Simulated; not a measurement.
# C4H4F4O at 2 levels of theory: results, times and hardware

C4H4F4O (SMILES FCOC=CC(F)(F)F) has 13 atoms, and is taken here as neutral and with spin multiplicity 1. A run at the r²SCAN-D4/def2-SVP level (146 basis functions) finished in 1.9 s, on 4 threads of an Arm Neoverse V1. Every run below took under ten seconds.

Neighbour distances: C–F 1.34 to 1.35 Å, C–O 1.34 to 1.40 Å, C–C 1.33 to 1.49 Å, C–H 1.08 to 1.10 Å. Single points, computed with an electronic-structure code. Hardware for each run: 4 threads of an Arm Neoverse V1.
- r²SCAN-D4 (def2-SVP, 146 functions; no search from other starts): 1.9 s; energy −628.62815 hartree
- HF (STO-3G, 49 functions): 0.20 s; energy −617.90533 hartree

No cost ratio is given, since the runs differ in settings.

The r²SCAN-D4/def2-SVP run was launched with `dft run input.yaml --threads 4 --pin off --max-ram 7830MiB --events-out events.jsonl --progress --plain --runs-dir runs`.

Times are wall-clock times, each measured once on a host shared with other jobs, which makes it rough. The program was a development build of December 2026, and later builds may differ in speed. Unless noted, its times include a search for a lower state from other starts. Results belong to these settings; their convergence is not shown here.
